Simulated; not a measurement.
# What r²SCAN and CCSD(T) cost for C4H4F2OSi

C4H4F2OSi (SMILES CC#CC(=O)[SiH](F)F) has 12 atoms, and is taken here as neutral and with spin multiplicity 1. A run at the CCSD(T)/def2-SVP level (136 basis functions) finished in 22 s, on 4 threads of an Arm Neoverse V2. Every run below took under a minute.

Neighbour distances include: Si–F 1.62 Å, Si–C 1.92 Å, C–O 1.22 Å, C–C 1.22 to 1.45 Å. Single points, computed with an electronic-structure code. Each one ran with 4 threads of an Arm Neoverse V2.

| Method | Basis | Energy (hartree) | Correlation energy (hartree) | Wall time | Notes |
| --- | --- | --- | --- | --- | --- |
| MP2 | def2-TZVPP (315 functions) | −718.19049 | −1.46147 | 6.6 s | 12 frozen orbitals |
| CCSD(T) | def2-SVP (136 functions) | −717.32273 | −1.22835 | 22 s | 12 frozen orbitals |

No ratio is drawn from the two times, since the runs differ in settings.

Another geometry was used too. Neighbour distances include: Si–F 1.60 Å, Si–C 1.93 Å, C–O 1.21 Å, C–C 1.21 to 1.44 Å. Single point, computed with an electronic-structure code. Settings: def2-SVP (136 functions); no search from other starts. r²SCAN-D4 took 1.4 s on 4 threads of an Arm Neoverse V2. Result: energy −718.61520 hartree.

The CCSD(T)/def2-SVP run was launched with `dft run input.yaml --threads 4 --pin off --max-ram 7830MiB --events-out events.jsonl --progress --plain --runs-dir runs`.

Each time is the wall time of a single run on a shared host, where other jobs can slow it. The program was a development build of December 2026, and later builds may differ in speed. Unless noted, its times include a search for a lower state from other starts. Results belong to these settings; their convergence is not shown here.
